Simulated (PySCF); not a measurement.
# How long does CAM-B3LYP take for Pb2H2O3?

Pb2H2O3 has 7 atoms, and is taken here as neutral and with spin multiplicity 1. A run at the CAM-B3LYP level (104 basis functions) finished in 6.2 s in PySCF, on 2 threads of an Arm Neoverse V2, building on an earlier run. Every run below took under ten seconds.

Neighbour distances: Pb–O 2.09 to 2.11 Å, O–H 0.97 Å. Single points with forces, computed with PySCF 2.14.0. Settings: Pb def2-SVP with ECP60, O def2-SVP, H def2-SVP (104 functions); density fitting; started from an earlier run. Each one ran with 2 threads of an Arm Neoverse V2.
- TPSS: 7.1 s; energy −612.42341 hartree, HOMO–LUMO gap 2.97 eV, dipole 3.78 D
- r²SCAN: 6.8 s; energy −612.57750 hartree, HOMO–LUMO gap 3.19 eV, dipole 4.02 D
- HF: 2.5 s; energy −609.26868 hartree, HOMO–LUMO gap 10.46 eV, dipole 5.63 D
- CAM-B3LYP: 6.2 s; energy −612.36152 hartree, HOMO–LUMO gap 6.95 eV, dipole 4.48 D

No ratio to TPSS is drawn for CAM-B3LYP, because of a start from an earlier run.

The CAM-B3LYP run was launched with `OMP_NUM_THREADS=2 python run.py`.

Times are wall-clock times, each measured once on a shared host, where other jobs can slow it. The results hold for the settings shown, and need not be converged.
